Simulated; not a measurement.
# C24H18O8S4: results and run times by method

C24H18O8S4 has 54 atoms, and is taken here with a charge of −1 and with spin multiplicity 2. A run at the PBE0-D4/def2-SVP level (610 basis functions) needed 13 s, on one NVIDIA H100 GPU and 2 threads of an AMD EPYC 7R13 (Zen 3). Every run below took under a minute.

Neighbour distances: C–S 1.73 to 1.76 Å, C–O 1.36 to 1.43 Å, C–C 1.38 to 1.52 Å, C–H 1.09 to 1.12 Å. Single points, computed with an electronic-structure code. Settings: def2-SVP (610 functions); unrestricted; no search from other starts; density fitting. Each one ran with one NVIDIA H100 GPU and 2 threads of an AMD EPYC 7R13 (Zen 3).
- BLYP-D4 (started from an earlier run): 11 s; energy −3117.91710 hartree
- PBE-D4 (started from an earlier run): 9.5 s; energy −3115.92191 hartree
- PBE0-D4: 13 s; energy −3116.08296 hartree

No ratio to PBE-D4 is drawn for PBE0-D4, since the runs differ in settings. The highest filled level lies above zero in at least one run, where the extra charge is then held only by the finite basis.

The PBE0-D4 run was launched with `dft run in.yaml --threads 2 --pin off --events-out ev --progress --plain --max-ram 32768MiB --backend cuda --devices 0, --max-vram 18GiB`.

Times are wall-clock times, each measured once on a host shared with other jobs, which makes it rough. Other jobs may have used the GPU too. The program was a development build of December 2026, and later builds may differ in speed. The results hold for the settings shown, and need not be converged.
